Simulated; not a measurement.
# Timings for GaAlSiH2O: HF and r²SCAN

GaAlSiH2O has 6 atoms, and is taken here with a charge of +1 and with spin multiplicity 2. A run at the r²SCAN-D4/def2-SVP level (92 basis functions) took 5.7 s, on 2 threads of an Arm Neoverse V2.

Neighbour distances include: Ga–O 2.08 Å, Al–Si 2.44 Å, Si–O 1.71 Å, Al–O 1.86 Å. Single points, computed with an electronic-structure code. Settings: unrestricted. Each one ran with 2 threads of an Arm Neoverse V2.
- r²SCAN-D4 (def2-SVP, 92 functions; no search from other starts): 5.7 s; energy −2532.37810 hartree
- HF (STO-3G, 43 functions): 7.8 s; energy −2500.42571 hartree

No cost ratio is given, since the runs differ in settings. ⟨S²⟩ of the unrestricted determinant reaches 1.77, against 0.75 for a pure spin state.

The r²SCAN-D4/def2-SVP run was launched with `dft run input.yaml --threads 2 --pin off --max-ram 4350MiB --events-out events.jsonl --progress --plain --runs-dir runs`.

Times are wall-clock times, each measured once on a host shared with other jobs, which makes it rough. The program was a development build of December 2026, and later builds may differ in speed. Unless noted, its times include a search for a lower state from other starts. Results belong to these settings; their convergence is not shown here.
